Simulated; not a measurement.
# InSi2H2SF: results and run times by method

InSi2H2SF has 7 atoms, and is taken here as neutral and with spin multiplicity 1. A run at the r²SCAN-D4/def2-SVP level (104 basis functions) took 1.2 s, on 2 threads of an Intel Xeon 6975P-C (Granite Rapids). Every run below took under ten seconds.

Neighbour distances include: In–S 2.70 Å, In–Si 3.09 Å, In–F 2.48 Å, Si–S 2.19 to 2.46 Å. Single points, run with an electronic-structure code. Each one ran with 2 threads of an Intel Xeon 6975P-C (Granite Rapids).

| Method | Basis | Energy (hartree) | HOMO–LUMO gap (eV) | Wall time | Notes |
| --- | --- | --- | --- | --- | --- |
| r²SCAN-D4 | def2-SVP (104 functions) | −1268.01641 | 3.00 | 1.2 s | no search from other starts; core potential |
| HF | STO-3G (61 functions) | −6746.44342 | – | 0.42 s |  |

No cost ratio is given, since the runs differ in settings.

The r²SCAN-D4/def2-SVP run was launched with `dft run input.yaml --threads 2 --pin off --max-ram 4350MiB --events-out events.jsonl --progress --plain --runs-dir runs`.

Each time is the wall time of a single run on a host shared with other jobs, which makes it rough. The program was a development build of December 2026, and later builds may differ in speed. Unless noted, its times include a search for a lower state from other starts. The results hold for the settings shown, and need not be converged.
